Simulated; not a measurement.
# How long does CCSD(T) take for CH4O2Si?

CH4O2Si has 8 atoms, and is taken here as neutral and with spin multiplicity 1. A run at the CCSD(T)/def2-QZVPP level (361 basis functions) took 7.5 s, on one NVIDIA H100 GPU and 2 threads of an AMD EPYC 7R13 (Zen 3). Every run below took under ten seconds.

Neighbour distances: Si–O 1.62 Å, Si–C 1.69 Å, O–H 0.96 Å, C–H 1.08 Å. Single points, run with an electronic-structure code.

| Method | Basis | Energy (hartree) | Correlation energy (hartree) | HOMO–LUMO gap (eV) | Wall time | Hardware | Notes |
| --- | --- | --- | --- | --- | --- | --- | --- |
| LDA | def2-TZVPP (191 functions) | −477.98854 | – | – | 0.91 s | 2 threads, AMD EPYC 7R13 (Zen 3) |  |
| PBE-D4 | def2-TZVPP (191 functions) | −480.23564 | – | – | 1.3 s | 2 threads, AMD EPYC 7R13 (Zen 3) |  |
| B97M-V | def2-TZVPP (191 functions) | −480.47567 | – | – | 4.3 s | 2 threads, AMD EPYC 7R13 (Zen 3) |  |
| r²SCAN-D4 | def2-TZVPP (191 functions) | −480.47317 | – | – | 2.5 s | 2 threads, AMD EPYC 7R13 (Zen 3) |  |
| B3LYP-D4 | def2-TZVPP (191 functions) | −480.62617 | – | – | 2.1 s | 2 threads, AMD EPYC 7R13 (Zen 3) |  |
| PBE0-D4 | def2-TZVPP (191 functions) | −480.26527 | – | 5.74 | 2.0 s | 2 threads, AMD EPYC 7R13 (Zen 3) |  |
| ωB97M-V | def2-TZVPP (191 functions) | −480.51237 | – | – | 5.5 s | 2 threads, AMD EPYC 7R13 (Zen 3) |  |
| B2PLYP | def2-TZVPP (191 functions) | −480.34443 | – | – | 3.4 s | 2 threads, AMD EPYC 7R13 (Zen 3) | 8 frozen orbitals |
| RPA@PBE | def2-TZVPP (191 functions) | −480.14706 | −1.19677 | – | 4.3 s | 2 threads, AMD EPYC 7R13 (Zen 3) | 8 frozen orbitals |
| CCSD(T) | def2-TZVPP (191 functions) | −479.80716 | −0.80926 | – | 2.5 s | 1 × NVIDIA H100 + 2 threads, AMD EPYC 7R13 (Zen 3) | 8 frozen orbitals |
| CCSD(T) | def2-QZVPP (361 functions) | −479.88145 | −0.86471 | – | 7.5 s | 1 × NVIDIA H100 + 2 threads, AMD EPYC 7R13 (Zen 3) | 8 frozen orbitals |

At the same numerical settings on the same kind of machine, r²SCAN-D4/def2-TZVPP took about 1.9 times as long as PBE-D4/def2-TZVPP, ωB97M-V/def2-TZVPP about 4.2 times and B2PLYP/def2-TZVPP about 2.6 times. No ratio to PBE-D4/def2-TZVPP is drawn for RPA@PBE/def2-TZVPP, CCSD(T)/def2-TZVPP or CCSD(T)/def2-QZVPP, because of different hardware or settings or possibly different loads on the hosts.

Another geometry was used too. Neighbour distances: Si–O 1.51 to 1.62 Å, Si–C 1.84 Å, O–H 0.96 Å, C–H 1.09 Å. The geometry need not be a minimum. Single points, run with an electronic-structure code. Hardware for each run: 4 threads of an Arm Neoverse V2.

| Method | Basis | Energy (hartree) | Correlation energy (hartree) | Wall time | Notes |
| --- | --- | --- | --- | --- | --- |
| PBE-D4 | def2-TZVPP (191 functions) | −480.27305 | – | 0.85 s |  |
| MP2 | def2-QZVPP (361 functions) | −479.87352 | −0.82639 | 6.0 s | 8 frozen orbitals |

No ratio is drawn from the two times, since the runs differ in settings.

The CCSD(T)/def2-QZVPP run was launched with `dft run in.yaml --threads 2 --pin off --events-out ev --progress --plain --max-ram 20480MiB --backend cuda --devices 0, --max-vram 18GiB`.

Each time is the wall time of a single run on a shared host, where other jobs can slow it. Other jobs may have used the GPU too. The program was a development build of December 2026, and later builds may differ in speed. Unless noted, its times include a search for a lower state from other starts. Results belong to these settings; their convergence is not shown here.
